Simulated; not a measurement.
# How long does CCSD(T) take for In2HBrCl?

In2HBrCl (SMILES [Cl][In]([Br])[InH]) has 5 atoms, and is taken here as neutral and with spin multiplicity 2. A run at the CCSD(T)/def2-SVP level (107 basis functions) took 74 s, on 2 threads of an Arm Neoverse V1. Every run below took under five minutes.

Neighbour distances: In–In 2.90 Å, In–Br 2.54 Å, In–Cl 2.39 Å, In–H 1.79 Å. Single points, computed with an electronic-structure code. Settings: unrestricted; core potential. Each one ran with 2 threads of an Arm Neoverse V1.
- PBE0 (def2-TZVPD, 224 functions; also forces): 30 s; energy −3414.89921 hartree, dipole 5.44 D
- MP2 (def2-TZVPP, 204 functions; 22 frozen orbitals): 14 s; energy −3412.05119 hartree, correlation energy −0.99280 hartree
- CCSD(T) (def2-SVP, 107 functions; 22 frozen orbitals): 74 s; energy −3411.12168 hartree, correlation energy −0.54874 hartree

No ratio to PBE0/def2-TZVPD is drawn for MP2/def2-TZVPP or CCSD(T)/def2-SVP, since the runs differ in settings.

The CCSD(T)/def2-SVP run was launched with `dft run input.yaml --threads 2 --pin off --max-ram 4350MiB --events-out events.jsonl --progress --plain --runs-dir runs`.

Each time is the wall time of a single run on a host shared with other jobs, which makes it rough. The program was a development build of December 2026, and later builds may differ in speed. Unless noted, its times include a search for a lower state from other starts. The results hold for the settings shown, and need not be converged.
